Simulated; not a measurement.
How long does CCSD(T) take for C4H12BN?

C4H12BN (SMILES BN(C)C(C)C) has 18 atoms, and is taken here as neutral and with spin multiplicity 1. A run at the CCSD(T)/def2-SVP level (144 basis functions) took 20 s, on 4 threads of an Arm Neoverse V2. Every run below took under a minute.

Neighbour distances include: C–N 1.45 to 1.47 Å, B–N 1.39 Å, C–C 1.52 Å, C–H 1.09 to 1.10 Å. Single points, computed with an electronic-structure code. Hardware for each run: 4 threads of an Arm Neoverse V2.

Method      Basis                       Energy (hartree)  Correlation energy (hartree)  HOMO–LUMO gap (eV)  Dipole (D)  Wall time  Notes
BLYP-D4     def2-TZVPP (354 functions)  −239.25559        –                             5.40                –           3.3 s
revPBE-D4   def2-TZVPP (354 functions)  −239.32636        –                             5.45                –           3.3 s
B97M-V      def2-TZVPP (354 functions)  −239.36947        –                             5.93                –           14 s
r²SCAN-D4   def2-TZVPP (354 functions)  −239.21357        –                             5.94                2.09        7.0 s      also forces
HSE06-D4    def2-TZVPP (354 functions)  −239.05730        –                             6.77                –           5.0 s
PBE0-D4     def2-TZVPP (354 functions)  −239.07352        –                             7.55                –           4.5 s
r²SCANh-D4  def2-TZVPP (354 functions)  −239.20613        –                             6.73                –           8.0 s
B2PLYP      def2-TZVPP (354 functions)  −239.13592        –                             –                   –           10 s       6 frozen orbitals
MP2         def2-TZVPP (354 functions)  −238.72983        −1.02743                      –                   –           6.5 s      6 frozen orbitals
RPA@PBE     def2-TZVPP (354 functions)  −239.38202        −1.73853                      –                   –           12 s       6 frozen orbitals
CCSD(T)     def2-SVP (144 functions)    −238.39052        −0.94694                      –                   –           20 s       6 frozen orbitals

On like hardware and at like settings, B2PLYP/def2-TZVPP took about 3.0 times as long as BLYP-D4/def2-TZVPP, MP2/def2-TZVPP about 2.0 times and RPA@PBE/def2-TZVPP about 3.6 times. No ratio to BLYP-D4/def2-TZVPP is drawn for r²SCAN-D4/def2-TZVPP or CCSD(T)/def2-SVP, since the runs differ in settings.

The CCSD(T)/def2-SVP run was launched with:
    dft run in.yaml --threads 4 --pin off --events-out ev --progress --plain --max-ram 11315MiB

Times are wall-clock times, each measured once on a host shared with other jobs, which makes it rough. The times of the program are those of a development build of December 2026. Unless noted, its times include a search for a lower state from other starts. The results hold for the settings shown, and need not be converged.
